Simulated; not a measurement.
# The cost of calculations on C2HFO

C2HFO has 5 atoms, and is taken here with a charge of +1 and with spin multiplicity 2. A run at the r²SCAN-D4/def2-SVP level (61 basis functions) needed 2.8 s, on 1 thread of an AMD EPYC 7R43 (Zen 3). Every run below took under ten seconds.

Neighbour distances: C–F 1.23 Å, C–O 1.10 Å, C–H 1.10 Å. No bond of normal length joins CO and CHF, which come within 11.97 Å. Single points, run with an electronic-structure code. Settings: unrestricted. Hardware for each run: 1 thread of an AMD EPYC 7R43 (Zen 3).

| Method | Basis | Energy (hartree) | Wall time | Notes |
| --- | --- | --- | --- | --- |
| r²SCAN-D4 | def2-SVP (61 functions) | −251.04118 | 2.8 s | no search from other starts |
| HF | STO-3G (21 functions) | −246.83900 | 0.22 s |  |

No ratio is drawn from the two times, since the runs differ in settings. ⟨S²⟩ of the unrestricted determinant reaches 0.98, against 0.75 for a pure spin state.

The r²SCAN-D4/def2-SVP run was launched with `dft run input.yaml --threads 1 --pin off --max-ram 2610MiB --events-out events.jsonl --progress --plain --runs-dir runs`.

Each time is the wall time of a single run on a host shared with other jobs, which makes it rough. The program was a development build of December 2026, and later builds may differ in speed. Unless noted, its times include a search for a lower state from other starts. Results belong to these settings; their convergence is not shown here.
